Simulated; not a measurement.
What r²SCAN and PBE0 cost for CH4OSeSi

CH4OSeSi (SMILES C[Si](O)=[Se]) has 8 atoms, and is taken here as neutral and with spin multiplicity 3, which need not be its ground state. A run at the PBE0/def2-TZVPD level (213 basis functions) finished in 1.9 min, on 2 threads of an Arm Neoverse V1. Every run below took under five minutes.

Neighbour distances include: Si–Se 2.08 Å, Si–O 1.65 Å, Si–C 1.85 Å, O–H 0.97 Å. Single point, run with an electronic-structure code. Settings: def2-TZVPD (213 functions); unrestricted. PBE0 took 1.9 min on 2 threads of an Arm Neoverse V1. Result: energy −2806.26637 hartree.

Another geometry was used too. Neighbour distances include: Si–Se 2.11 Å, Si–O 1.61 Å, Si–C 1.88 Å, O–H 0.95 Å. Single point, run with an electronic-structure code. Settings: def2-SVP (98 functions); unrestricted; no search from other starts. r²SCAN-D4 took 17 s on 2 threads of an Arm Neoverse V1. Result: energy −2806.16770 hartree.

The PBE0/def2-TZVPD run was launched with:
    dft run input.yaml --threads 2 --pin off --max-ram 4350MiB --events-out events.jsonl --progress --plain --runs-dir runs

Each time is the wall time of a single run on a host shared with other jobs, which makes it rough. The program was a development build of December 2026, and later builds may differ in speed. Unless noted, its times include a search for a lower state from other starts. Results belong to these settings; their convergence is not shown here.
